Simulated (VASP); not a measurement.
# The cost of calculations on Pd3Te

The system is a periodic cell of composition Pd3Te. A run at the r²SCAN level (4 atoms, 8×8×5 k mesh) finished in 4.6 min in VASP, with 1 MPI rank on an Intel Xeon.

Cell: 4 atoms, edges of 3.516, 3.516 and 5.695 Å, angles of 90°, 90° and 90.3°, 17.60 Å³ per atom. Single points with forces and stress, computed with VASP 6.6.1. Settings: an 8×8×5 k mesh; no spin polarisation.

| Method | Basis | Gap (eV) | Pressure (GPa) | Largest force (eV/Å) | Wall time | Hardware | Notes |
| --- | --- | --- | --- | --- | --- | --- | --- |
| LDA | PAW (Pd, Te), 520 eV | none | −11.9 | 0.099 | 3.4 min | 1 MPI rank, Intel Xeon Platinum 8259CL (Cascade Lake) |  |
| PBEsol | PAW (Pd, Te), 520 eV | none | −8.3 | 0.058 | 2.9 min | 1 MPI rank, Intel Xeon Platinum 8259CL (Cascade Lake) | also fields on a grid |
| r²SCAN | PAW (Pd, Te), 550 eV | none | −3.7 | 0.031 | 4.6 min | 1 MPI rank, Intel Xeon |  |

No ratio to LDA is drawn for r²SCAN, since the runs differ in hardware and settings. The time of r²SCAN includes a first step with PBE, which took 71 s.

Each step of the r²SCAN run was launched with `mpirun -np 1 vasp_std > vasp.out`.

Each time is the wall time of a single run on a host shared with other jobs, which makes it rough. Results belong to these settings; their convergence is not shown here.
